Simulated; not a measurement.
# The cost of calculations on CH5BSSi

CH5BSSi has 9 atoms, and is taken here with a charge of +1 and with spin multiplicity 2. A run at the B2GP-PLYP/pcseg-2 level (198 basis functions) needed 1.9 min, on 2 threads of an Arm Neoverse V1. Every run below took under five minutes.

Neighbour distances include: Si–S 2.17 Å, C–S 1.95 Å, Si–C 1.99 Å, B–C 1.58 Å. The geometry need not be a minimum. Single point with forces, computed with an electronic-structure code. Settings: ANO-RCC-VTZP (198 functions); unrestricted. LDA took 11 s on 2 threads of an Arm Neoverse V1. Result: energy −751.81689 hartree.

Another geometry was used too. Neighbour distances include: Si–S 2.06 Å, C–S 1.85 Å, Si–C 1.89 Å, B–C 1.53 Å. The geometry need not be a minimum. Single point with forces, computed with an electronic-structure code. Settings: pcseg-2 (198 functions); unrestricted. B2GP-PLYP (12 frozen orbitals) took 1.9 min on 2 threads of an Arm Neoverse V1. Result: energy −752.91165 hartree.

The B2GP-PLYP/pcseg-2 run was launched with `dft run in.yaml --threads 2 --pin off --events-out ev --progress --plain --max-ram 4352MiB`.

Each time is the wall time of a single run on a host shared with other jobs, which makes it rough. The program was a development build of December 2026, and later builds may differ in speed. Unless noted, its times include a search for a lower state from other starts. The results hold for the settings shown, and need not be converged.
